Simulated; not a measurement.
# Timings for Si3H2ClF: HF and r²SCAN

Si3H2ClF (SMILES F[Si]([SiH2+])=[Si]Cl) has 7 atoms, and is taken here with a charge of +1 and with spin multiplicity 2. A run at the r²SCAN-D4/def2-SVP level (96 basis functions) needed 5.1 s, on 2 threads of an Intel Xeon Platinum 8259CL (Cascade Lake).

Neighbour distances: Si–Cl 2.01 Å, Si–Si 2.30 to 2.31 Å, Si–F 1.63 Å, Si–H 1.47 Å. Single points, computed with an electronic-structure code. Settings: unrestricted. Each one ran with 2 threads of an Intel Xeon Platinum 8259CL (Cascade Lake).

| Method | Basis | Energy (hartree) | Wall time | Notes |
| --- | --- | --- | --- | --- |
| r²SCAN-D4 | def2-SVP (96 functions) | −1428.77717 | 5.1 s | no search from other starts |
| HF | STO-3G (43 functions) | −1410.37572 | 2.4 s |  |

No cost ratio is given, since the runs differ in settings.

The r²SCAN-D4/def2-SVP run was launched with `dft run input.yaml --threads 2 --pin off --max-ram 4350MiB --events-out events.jsonl --progress --plain --runs-dir runs`.

Times are wall-clock times, each measured once on a shared host, where other jobs can slow it. The program was a development build of December 2026, and later builds may differ in speed. Unless noted, its times include a search for a lower state from other starts. Results belong to these settings; their convergence is not shown here.
